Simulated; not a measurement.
# ScNH4O2 at 2 levels of theory: results, times and hardware

ScNH4O2 has 8 atoms, and is taken here as neutral and with spin multiplicity 3, which need not be its ground state. A run at the r²SCAN-D4/def2-SVP level (93 basis functions) needed 6.3 s, on 2 threads of an Arm Neoverse V1. Every run below took under ten seconds.

Neighbour distances include: Sc–O 1.84 to 1.88 Å, Sc–N 2.14 Å, Sc–H 1.77 Å, O–H 0.96 Å. Single points, computed with an electronic-structure code. Settings: unrestricted. Hardware for each run: 2 threads of an Arm Neoverse V1.

| Method | Basis | Energy (hartree) | Wall time | Notes |
| --- | --- | --- | --- | --- |
| r²SCAN-D4 | def2-SVP (93 functions) | −967.88478 | 6.3 s | no search from other starts |
| HF | STO-3G (37 functions) | −955.99985 | 1.0 s |  |

No cost ratio is given, since the runs differ in settings.

The r²SCAN-D4/def2-SVP run was launched with `dft run input.yaml --threads 2 --pin off --max-ram 5220MiB --events-out events.jsonl --progress --plain --runs-dir runs`.

Times are wall-clock times, each measured once on a shared host, where other jobs can slow it. The times of the program are those of a development build of December 2026. Unless noted, its times include a search for a lower state from other starts. The results hold for the settings shown, and need not be converged.
